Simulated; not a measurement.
# Timings for C3H11AsSi: PBE, PBE0 and more

C3H11AsSi has 16 atoms, and is taken here with a charge of −1 and with spin multiplicity 2. A run at the PBE0-D4/def2-TZVPD level (307 basis functions) finished in 3.2 s, on one NVIDIA H100 GPU and 2 threads of an AMD EPYC 7R13 (Zen 3).

Neighbour distances: Si–As 2.40 Å, Si–C 1.89 Å, As–H 1.54 Å, C–H 1.11 Å. Single points, run with an electronic-structure code. Settings: def2-TZVPD (307 functions); unrestricted; no search from other starts. Hardware for each run: one NVIDIA H100 GPU and 2 threads of an AMD EPYC 7R13 (Zen 3).

| Method | Energy (hartree) | Wall time | Notes |
| --- | --- | --- | --- |
| PBE-D4 | −2645.72422 | 2.3 s | started from an earlier run |
| BHLYP-D4 | −2646.28055 | 2.8 s | started from an earlier run |
| PBE0-D4 | −2645.83680 | 3.2 s |  |

No ratio to PBE-D4 is drawn for BHLYP-D4 or PBE0-D4, because of different settings or a start from an earlier run. The highest filled level lies above zero in at least one run, where the extra charge is then held only by the finite basis.

The PBE0-D4 run was launched with `dft run in.yaml --threads 2 --pin off --events-out ev --progress --plain --max-ram 31744MiB --backend cuda --devices 0, --max-vram 18GiB`.

Times are wall-clock times, each measured once on a shared host, where other jobs can slow it. Other jobs may have used the GPU too. The program was a development build of December 2026, and later builds may differ in speed. The results hold for the settings shown, and need not be converged.
